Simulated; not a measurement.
# Timings for C2H2FNO: HF and r²SCAN

C2H2FNO (SMILES N=C1OC1F) has 7 atoms, and is taken here as neutral and with spin multiplicity 1. A geometry optimisation at the r²SCAN-D4/def2-TZVP level (167 basis functions) needed 65 s, on 1 thread of an Arm Neoverse V1. Every run below took under five minutes.

Neighbour distances at the start include: C–F 1.34 Å, C–O 1.38 to 1.47 Å, C–N 1.26 Å, C–C 1.44 Å. Geometry optimisation, computed with an electronic-structure code. Settings: def2-TZVP (167 functions). r²SCAN-D4 took 65 s on 1 thread of an Arm Neoverse V1. Result: energy −307.14496 hartree, dipole 1.44 D.

Neighbour distances at the start include: C–F 1.31 Å, C–O 1.31 to 1.57 Å, C–N 1.25 Å, C–C 1.44 Å. Geometry optimisation, run with an electronic-structure code. Settings: def2-SVPD (122 functions). HF took 18 s on 2 threads of an AMD EPYC 7R13 (Zen 3). Result: energy −305.34829 hartree, dipole 3.16 D.

The r²SCAN-D4/def2-TZVP run was launched with `dft run input.yaml --threads 1 --pin off --max-ram 2560MiB --backend cpu --events-out ev --progress --plain --runs-dir out`.

Each time is the wall time of a single run on a shared host, where other jobs can slow it. The times of the program are those of a development build of December 2026. Unless noted, its times include a search for a lower state from other starts. Results belong to these settings; their convergence is not shown here.
